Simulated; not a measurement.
# What PBEsol and HSE06 cost for In31O47

The system is a supercell of composition In31O47. A run at the HSE06 level (78 atoms, 1×1×1 shifted k mesh) took 61 s, on one NVIDIA GB200 GPU and 8 threads of an Arm Neoverse V2. Every run below took under five minutes.

Cell: 78 atoms, edges of 10.161 Å, angles of 90°, 13.45 Å³ per atom. Single point with forces, populations and analysis of states, computed with an electronic-structure code. Settings: plane waves to 420 eV with PAW; a 1×1×1 shifted k mesh; spin-polarised; symmetry off. HSE06 took 61 s on one NVIDIA GB200 GPU and 8 threads of an Arm Neoverse V2. Result: gap 1.02 eV, largest force 1.473 eV/Å, net moment 1.00 μB.

The forces show that the atoms are well away from equilibrium.

Starting cell: 78 atoms, edges of 10.161 Å, angles of 90°, 13.45 Å³ per atom. Its atoms' positions may differ from those above. Relaxation of the atoms, run with an electronic-structure code. Further output: populations. Settings: plane waves to 420 eV with PAW; a 1×1×1 shifted k mesh; spin-polarised; symmetry off. PBEsol took 8.0 s on one NVIDIA GB200 GPU and 8 threads of an Arm Neoverse V2. Result: gap 0.05 eV, net moment 1.00 μB.

The HSE06 run was launched with `dft run in.yaml --threads 8 --pin off --max-ram 118750MiB --runs-dir r --events-out ev --progress --plain --backend cuda --devices 0, --max-vram 170GiB`.

Times are wall-clock times, each measured once on a host shared with other jobs, which makes it rough. Other jobs may have used the GPU too. The program was a development build of December 2026, and later builds may differ in speed. With spin, its times can include a search for a lower state. Gaps lie between the cell's highest filled and lowest empty level on the k mesh. The results hold for the settings shown, and need not be converged.
